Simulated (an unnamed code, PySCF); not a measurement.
How long does CCSD(T) take for C4H4F2?

C4H4F2 (SMILES FCC#CCF) has 10 atoms, and is taken here as neutral and with spin multiplicity 1. A run at the CCSD(T)/def2-TZVPP level (242 basis functions) needed 2.8 min in the unnamed code, on 4 threads of an Arm Neoverse V2.

Neighbour distances: C–F 1.38 Å, C–C 1.20 to 1.45 Å, C–H 1.09 Å. Single points, run with the unnamed code. Each one ran with 4 threads of an Arm Neoverse V2.

Method     Basis                       Energy (hartree)  Correlation energy (hartree)  HOMO–LUMO gap (eV)  Dipole (D)  Wall time  Notes
BLYP-D4    def2-TZVPP (242 functions)  −354.51727        –                             5.97                –           1.6 s
revPBE-D4  def2-TZVPP (242 functions)  −354.48897        –                             6.01                –           1.6 s
B97M-V     def2-TZVPP (242 functions)  −354.50992        –                             6.59                –           7.0 s
r²SCAN-D4  def2-TZVPP (242 functions)  −354.40228        –                             6.51                2.12        3.6 s      also forces
HSE06-D4   def2-TZVPP (242 functions)  −354.18631        –                             7.49                –           2.2 s
LC-ωPBE    def2-TZVPP (242 functions)  −354.35812        –                             13.39               –           2.0 s
PBE0-D4    def2-TZVPP (242 functions)  −354.20339        –                             8.28                –           2.0 s
PBE-QIDH   def2-TZVPP (242 functions)  −354.14756        –                             –                   –           4.4 s      6 frozen orbitals
MP2        def2-QZVPP (462 functions)  −353.97324        −1.21412                      –                   –           18 s       6 frozen orbitals
RPA@PBE    def2-TZVPP (242 functions)  −354.43042        −1.75091                      –                   –           4.5 s      6 frozen orbitals
CCSD(T)    def2-TZVPP (242 functions)  −353.93784        −1.19387                      –                   –           2.8 min    6 frozen orbitals

With matching settings and hardware, PBE-QIDH/def2-TZVPP took about 2.7 times as long as BLYP-D4/def2-TZVPP, RPA@PBE/def2-TZVPP about 2.7 times and CCSD(T)/def2-TZVPP about 100 times. No ratio to BLYP-D4/def2-TZVPP is drawn for r²SCAN-D4/def2-TZVPP or MP2/def2-QZVPP, since the runs differ in settings.

Another geometry was used too. Neighbour distances: C–F 1.37 Å, C–C 1.21 to 1.46 Å, C–H 1.10 Å. NMR calculations, run with PySCF 2.14.0 (with in-house routines). Settings: pcSseg-2 (272 functions); density fitting. Hardware for each run: 1 thread of an Arm Neoverse V1.

Method  Mean C shielding (ppm)  Mean H shielding (ppm)  HOMO–LUMO gap (eV)
PBE     93.9                    25.94                   5.67
PBE0    100.3                   26.23                   7.95

The CCSD(T)/def2-TZVPP run was launched with:
    dft run in.yaml --threads 4 --pin off --events-out ev --progress --plain --max-ram 10444MiB

Each time is the wall time of a single run on a shared host, where other jobs can slow it. The unnamed code was a development build of December 2026, and later builds may differ in speed. Unless noted, its times include a search for a lower state from other starts. The results hold for the settings shown, and need not be converged.
